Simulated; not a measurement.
# What HF and r²SCAN cost for C3H10B2NP

C3H10B2NP (SMILES BN(BP)C1CC1) has 17 atoms, and is taken here as neutral and with spin multiplicity 1. A run at the r²SCAN-D4/def2-SVP level (152 basis functions) finished in 1.9 s, on 4 threads of an Arm Neoverse V2. Every run below took under ten seconds.

Neighbour distances include: B–P 1.89 Å, C–N 1.45 Å, C–C 1.50 Å, B–N 1.41 to 1.42 Å. Single points, run with an electronic-structure code. Hardware for each run: 4 threads of an Arm Neoverse V2.

| Method | Basis | Energy (hartree) | Wall time | Notes |
| --- | --- | --- | --- | --- |
| r²SCAN-D4 | def2-SVP (152 functions) | −565.70817 | 1.9 s | no search from other starts |
| HF | STO-3G (49 functions) | −557.48626 | 0.16 s |  |

No cost ratio is given, since the runs differ in settings.

The r²SCAN-D4/def2-SVP run was launched with `dft run input.yaml --threads 4 --pin off --max-ram 7830MiB --events-out events.jsonl --progress --plain --runs-dir runs`.

Each time is the wall time of a single run on a shared host, where other jobs can slow it. The program was a development build of December 2026, and later builds may differ in speed. Unless noted, its times include a search for a lower state from other starts. The results hold for the settings shown, and need not be converged.
